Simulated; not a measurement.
# Timings for In3P2Cl3: PBE, B2PLYP and more

In3P2Cl3 has 8 atoms, and is taken here with a charge of −1 and with spin multiplicity 2. A run at the B2PLYP/def2-TZVPD level (392 basis functions) finished in 21 s, on one NVIDIA H100 GPU and 2 threads of an AMD EPYC 7R13 (Zen 3), building on an earlier run.

Neighbour distances: In–Cl 2.65 to 2.98 Å, In–P 2.88 to 3.01 Å, P–P 1.96 Å. Single points, computed with an electronic-structure code. Settings: def2-TZVPD (392 functions); unrestricted; no search from other starts; core potential. Hardware for each run: one NVIDIA H100 GPU and 2 threads of an AMD EPYC 7R13 (Zen 3).

| Method | Energy (hartree) | Wall time | Notes |
| --- | --- | --- | --- |
| PBE-D4 | −2633.30558 | 16 s | started from an earlier run |
| PBE0-D4 | −2633.44161 | 21 s |  |
| B2PLYP | −2632.86512 | 21 s | 37 frozen orbitals; started from an earlier run |

No ratio to PBE-D4 is drawn for PBE0-D4 or B2PLYP, because of different settings or a start from an earlier run. The highest filled level lies above zero in at least one run, where the extra charge is then held only by the finite basis.

The B2PLYP run was launched with `dft run in.yaml --threads 2 --pin off --events-out ev --progress --plain --max-ram 32768MiB --backend cuda --devices 0, --max-vram 18GiB`.

Times are wall-clock times, each measured once on a shared host, where other jobs can slow it. Other jobs may have used the GPU too. The program was a development build of December 2026, and later builds may differ in speed. The results hold for the settings shown, and need not be converged.
